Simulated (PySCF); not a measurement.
# What ωB97X and PBE0 cost for C6H8BGeNO

C6H8BGeNO (SMILES CC(=O)c1bnc[c]([GeH3])c1) has 18 atoms, and is taken here as neutral and with spin multiplicity 1. An NMR calculation at the PBE0/6-31G* level (174 basis functions) needed 84 s in PySCF, on 1 thread of an Intel Xeon at 2.5 GHz. Every run below took under five minutes.

Neighbour distances include: Ge–C 1.95 Å, C–O 1.21 Å, C–N 1.32 Å, C–C 1.39 to 1.51 Å. NMR calculation, run with PySCF 2.14.0 (with in-house routines). Settings: 6-31G* (174 functions); density fitting. PBE0 took 84 s on 1 thread of an Intel Xeon at 2.5 GHz. Result: mean C shielding 69.4 ppm, mean H shielding 27.93 ppm, HOMO–LUMO gap 5.10 eV.

The geometry is the same as above. Single point, computed with PySCF 2.14.0 (with in-house routines). Settings: pcseg-1 (193 functions); density fitting. ωB97X took 62 s on 1 thread of an Intel Xeon at 2.5 GHz. Result: energy −2464.86732 hartree, HOMO–LUMO gap 9.38 eV, dipole 2.93 D.

Times are wall-clock times, each measured once on a host shared with other jobs, which makes it rough. Results belong to these settings; their convergence is not shown here.
